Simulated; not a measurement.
# Timings for C4H12NbO4: PBE, PBE0 and more

C4H12NbO4 has 21 atoms, and is taken here with a charge of +1 and with spin multiplicity 3, which need not be its ground state. A run at the PBE0-D4/def2-TZVP level (360 basis functions) finished in 2.1 min, on 4 threads of an Arm Neoverse V2. Every run below took under five minutes.

Neighbour distances: Nb–O 1.91 Å, C–O 1.40 Å, C–H 1.11 to 1.12 Å. Single points, run with an electronic-structure code. Settings: def2-TZVP (360 functions); unrestricted; no search from other starts; core potential. Each one ran with 4 threads of an Arm Neoverse V2.

| Method | Energy (hartree) | Wall time | Notes |
| --- | --- | --- | --- |
| PBE-D4 | −517.04360 | 13 s | started from an earlier run |
| revPBE-D4 | −517.49014 | 15 s | started from an earlier run |
| PBE0-D4 | −516.98854 | 2.1 min |  |

No ratio to PBE-D4 is drawn for PBE0-D4, since the runs differ in settings.

The PBE0-D4 run was launched with `dft run in.yaml --threads 4 --pin off --events-out ev --progress --plain --max-ram 6963MiB`.

Times are wall-clock times, each measured once on a shared host, where other jobs can slow it. The times of the program are those of a development build of December 2026. Results belong to these settings; their convergence is not shown here.
